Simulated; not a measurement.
# What r²SCAN and CCSD(T) cost for CHFOSe

CHFOSe (SMILES O=C[Se]F) has 5 atoms, and is taken here as neutral and with spin multiplicity 1. A run at the CCSD(T)/def2-TZVPP level (155 basis functions) took 99 s, on 1 thread of an Arm Neoverse V1. Every run below took under five minutes.

Neighbour distances: Se–F 1.80 Å, C–Se 1.91 Å, C–O 1.19 Å, C–H 1.10 Å. Single points, run with an electronic-structure code. Each run used 1 thread of an Arm Neoverse V1.

| Method | Basis | Energy (hartree) | Wall time | Notes |
| --- | --- | --- | --- | --- |
| r²SCAN-D4 | def2-SVP (79 functions) | −2614.71808 | 2.0 s | no search from other starts |
| HF | STO-3G (34 functions) | −2583.34628 | 0.22 s |  |

No cost ratio is given, since the runs differ in settings.

Another geometry was used too. Neighbour distances: Se–F 1.78 Å, C–Se 1.95 Å, C–O 1.20 Å, C–H 1.11 Å. Single point, run with an electronic-structure code. Settings: def2-TZVPP (155 functions). CCSD(T) (12 frozen orbitals) took 99 s on 1 thread of an Arm Neoverse V1. Result: energy −2613.59039 hartree, correlation energy −0.94733 hartree.

The CCSD(T)/def2-TZVPP run was launched with `dft run input.yaml --threads 1 --pin off --max-ram 2610MiB --events-out events.jsonl --progress --plain --runs-dir runs`.

Each time is the wall time of a single run on a shared host, where other jobs can slow it. The program was a development build of December 2026, and later builds may differ in speed. Unless noted, its times include a search for a lower state from other starts. The results hold for the settings shown, and need not be converged.
